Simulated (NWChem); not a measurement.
# C2H3F2S: results and run times by method

C2H3F2S (SMILES CS[C](F)F) has 8 atoms, and is taken here as neutral and with spin multiplicity 2. A run at the B3LYP/6-31G* level (80 basis functions) took 60 s in NWChem, on 1 thread of an Intel Xeon Platinum 8488C (Sapphire Rapids). Every run below took under five minutes.

Neighbour distances: C–S 1.74 to 1.82 Å, C–F 1.34 to 1.35 Å, C–H 1.08 to 1.09 Å. Single points with forces, computed with NWChem 7.3.0. Settings: unrestricted.

| Method | Basis | Energy (hartree) | Dipole (D) | Wall time | Hardware |
| --- | --- | --- | --- | --- | --- |
| r²SCAN | 6-311G** (116 functions) | −675.75798 | 2.35 | 41 s | 1 thread, AMD EPYC 9R14 (Zen 4) |
| HF | 3-21G (55 functions) | −670.34463 | 2.87 | 4.2 s | 1 thread, Intel Xeon Platinum 8488C (Sapphire Rapids) |
| B3LYP | 6-31G* (80 functions) | −675.80734 | 2.21 | 60 s | 1 thread, Intel Xeon Platinum 8488C (Sapphire Rapids) |

No ratio to r²SCAN/6-311G** is drawn for B3LYP/6-31G*, since the runs differ in hardware and settings.

The B3LYP/6-31G* run was launched with `nwchem nw.nw > nw.out`.

Times are wall-clock times, each measured once on a shared host, where other jobs can slow it. The results hold for the settings shown, and need not be converged.
